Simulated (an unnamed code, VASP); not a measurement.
Mg63VSi32 at 2 levels of theory: results, times and hardware

The system is a supercell of composition Mg63VSi32 with a charge of −1 per cell. A run at the HSE06 level (96 atoms, 1×1×1 shifted k mesh) needed 3.1 min in the unnamed code, on one NVIDIA GB200 GPU and 8 threads of an Arm Neoverse V2.

Cell: 96 atoms, edges of 12.649 Å, angles of 90°, 21.08 Å³ per atom. Single point with forces, populations and analysis of states, run with the unnamed code. Settings: plane waves to 420 eV with PAW; a 1×1×1 shifted k mesh; spin-polarised; symmetry off. HSE06 took 3.1 min on one NVIDIA GB200 GPU and 8 threads of an Arm Neoverse V2. Result: largest force 0.494 eV/Å.

At one k point in this cell, the results of HSE06 may be off.

The cell is the same as above. Single point with forces, stress, populations and fields on a grid, computed with VASP 6.6.1. Settings: plane waves to 520 eV with PAW (Mg, Si, V_sv); a 1×1×1 shifted k mesh; spin-polarised; symmetry off; PBEsol on one NVIDIA H100 GPU and 1 MPI rank on an Intel Xeon Platinum 8481C (Sapphire Rapids). Result: largest force 0.478 eV/Å.

The HSE06 run was launched with:
    dft run in.yaml --threads 8 --pin off --max-ram 118750MiB --runs-dir r --events-out ev --progress --plain --backend cuda --devices 0, --max-vram 170GiB

Each time is the wall time of a single run on a host shared with other jobs, which makes it rough. Other jobs may have used the GPU too. The times of the unnamed code are those of a development build of December 2026. With spin, its times can include a search for a lower state. The results hold for the settings shown, and need not be converged.
